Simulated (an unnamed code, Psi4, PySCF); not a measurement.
The cost of calculations on HfClF3

HfClF3 (SMILES [F][Hf]([F])([F])[Cl]) has 5 atoms, and is taken here as neutral and with spin multiplicity 1. A run at the CCSD(T)/def2-TZVPP level (191 basis functions) finished in 70 s in the unnamed code, on 4 threads of an Arm Neoverse V2.

Neighbour distances: Hf–Cl 2.34 Å, Hf–F 1.89 Å. Single points, computed with the unnamed code. Settings: core potential. Each one ran with 4 threads of an Arm Neoverse V2.

Method      Basis                       Energy (hartree)  Correlation energy (hartree)  HOMO–LUMO gap (eV)  Dipole (D)  Wall time  Notes
LDA         def2-TZVPP (191 functions)  −804.76068        –                             6.47                –           0.70 s
revPBE-D4   def2-TZVPP (191 functions)  −808.12315        –                             6.63                –           1.2 s
B97M-V      def2-TZVPP (191 functions)  −808.03623        –                             7.32                –           4.6 s
r²SCAN-D4   def2-TZVPP (191 functions)  −808.13218        –                             7.21                0.09        3.1 s      also forces
HF          def2-TZVPD (209 functions)  −805.79961        –                             –                   –           0.80 s
HSE06-D4    def2-TZVPP (191 functions)  −807.78475        –                             8.16                –           1.6 s
PBE0-D4     def2-TZVPP (191 functions)  −807.80561        –                             8.95                –           1.6 s
r²SCANh-D4  def2-TZVPP (191 functions)  −808.09374        –                             8.07                –           3.2 s
PBE-QIDH    def2-TZVPP (191 functions)  −807.60663        –                             –                   –           2.9 s      8 frozen orbitals
MP2         def2-QZVPP (322 functions)  −807.22802        −1.39529                      –                   –           5.5 s      8 frozen orbitals
RPA@PBE     def2-TZVPP (191 functions)  −807.58996        −1.87163                      –                   –           2.9 s      8 frozen orbitals
CCSD(T)     def2-TZVPP (191 functions)  −807.10750        −1.30252                      –                   –           70 s       8 frozen orbitals

With matching settings and hardware, PBE-QIDH/def2-TZVPP took about 2.4 times as long as revPBE-D4/def2-TZVPP, RPA@PBE/def2-TZVPP about 2.4 times and CCSD(T)/def2-TZVPP about 58 times. No ratio to revPBE-D4/def2-TZVPP is drawn for r²SCAN-D4/def2-TZVPP or MP2/def2-QZVPP, since the runs differ in settings.

Neighbour distances: Hf–Cl 2.34 Å, Hf–F 1.89 Å. Single points, run with PySCF 2.14.0. Settings: def2-TZVPP (191 functions); density fitting; core potential. Each one ran with 4 threads of an Intel Xeon 6975P-C (Granite Rapids).

Method     Energy (hartree)  Correlation energy (hartree)  HOMO–LUMO gap (eV)  Dipole (D)  Notes
PBE-D4     −807.81168        –                             6.59                0.06
r²SCAN-D4  −808.13230        –                             7.20                0.09
ωB97M-V    −808.08679        –                             12.73               0.06
B2PLYP     −807.87185        –                             –                   –           8 frozen orbitals
MP2        −807.05821        −1.25330                      –                   –           8 frozen orbitals
CCSD(T)    −807.10792        −1.30301                      –                   –           8 frozen orbitals

MP2 gives 96 % of the correlation energy of CCSD(T).

Neighbour distances: Hf–Cl 2.34 Å, Hf–F 1.89 Å. Single points, run with Psi4 1.11. Settings: density fitting; core potential. Each one ran with 2 threads of an AMD EPYC 7R43 (Zen 3).

Method     Basis                       Energy (hartree)  Correlation energy (hartree)  HOMO–LUMO gap (eV)  Dipole (D)  Notes
PBE-D4     def2-TZVPP (191 functions)  −807.81172        –                             6.59                0.05
r²SCAN-D4  def2-TZVPP (191 functions)  −808.13234        –                             7.21                0.08
ωB97M-V    def2-TZVPP (191 functions)  −808.08670        –                             12.77               0.06
MP2        def2-QZVPP (322 functions)  −807.22761        −1.39487                      –                   –           8 frozen orbitals; density fitting for correlation
CCSD(T)    def2-TZVPP (191 functions)  −807.10850        −1.30352                      –                   –           8 frozen orbitals; density fitting for correlation

No ratio to PBE-D4/def2-TZVPP is drawn for the higher levels, since the runs differ in settings.

The CCSD(T)/def2-TZVPP (unnamed code) run was launched with:
    dft run in.yaml --threads 4 --pin off --events-out ev --progress --plain --max-ram 10444MiB

Each time is the wall time of a single run on a shared host, where other jobs can slow it. The times of the unnamed code are those of a development build of December 2026. Unless noted, its times include a search for a lower state from other starts. The results hold for the settings shown, and need not be converged.
